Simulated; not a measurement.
# What PBE and r²SCAN cost for Ba2ZrTiO6

The system is a crystal of composition Ba2ZrTiO6. A relaxation of cell and atoms at the r²SCAN level (10 atoms, 6×4×4 k mesh) finished in 30 s, on 4 threads of an Intel Xeon Platinum 8488C (Sapphire Rapids). Every run below took under a minute.

Starting cell: 10 atoms, space group P4/mmm, edges of 4.110, 5.812 and 5.812 Å, angles of 90°, 13.89 Å³ per atom. Relaxations of cell and atoms, computed with an electronic-structure code. Settings: a 6×4×4 k mesh; no spin polarisation. Each run used 4 threads of an Intel Xeon Platinum 8488C (Sapphire Rapids).
- PBE (plane waves to 420 eV with PAW): 12 s; relaxed volume 14.02 Å³/atom, gap 2.26 eV
- PBEsol (plane waves to 420 eV with PAW): 11 s; relaxed volume 13.56 Å³/atom, gap 2.29 eV
- r²SCAN (plane waves to 500 eV with PAW): 30 s; relaxed volume 13.78 Å³/atom, gap 2.70 eV

No ratio to PBE is drawn for r²SCAN, since the runs differ in settings.

The r²SCAN run was launched with `dft run input.yaml --threads 4 --pin off --max-ram 10240MiB --backend cpu --events-out ev --progress --plain --runs-dir out`.

Times are wall-clock times, each measured once on a shared host, where other jobs can slow it. The times of the program are those of a development build of December 2026. Gaps are read on the k mesh, which can miss the band edges. The results hold for the settings shown, and need not be converged.
